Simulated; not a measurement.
Timings for C2H6ClGaS: MP2 and CCSD(T)

C2H6ClGaS has 11 atoms, and is taken here as neutral and with spin multiplicity 1. A run at the CCSD(T)/def2-SVP level (126 basis functions) took 26 s, on 2 threads of an Arm Neoverse V2.

Neighbour distances include: Ga–Cl 2.20 Å, Ga–S 2.82 Å, Ga–C 1.96 to 1.97 Å, C–S 1.86 Å. Single points, run with an electronic-structure code. Hardware for each run: 2 threads of an Arm Neoverse V2.

Method   Basis                       Energy (hartree)  Correlation energy (hartree)  Wall time  Notes
MP2      def2-TZVPP (278 functions)  −2860.57616       −0.94923                      12 s       21 frozen orbitals
CCSD(T)  def2-SVP (126 functions)    −2859.83352       −0.83784                      26 s       21 frozen orbitals

No ratio is drawn from the two times, since the runs differ in settings.

The CCSD(T)/def2-SVP run was launched with:
    dft run input.yaml --threads 2 --pin off --max-ram 5220MiB --events-out events.jsonl --progress --plain --runs-dir runs

Each time is the wall time of a single run on a host shared with other jobs, which makes it rough. The times of the program are those of a development build of December 2026. Unless noted, its times include a search for a lower state from other starts. The results hold for the settings shown, and need not be converged.
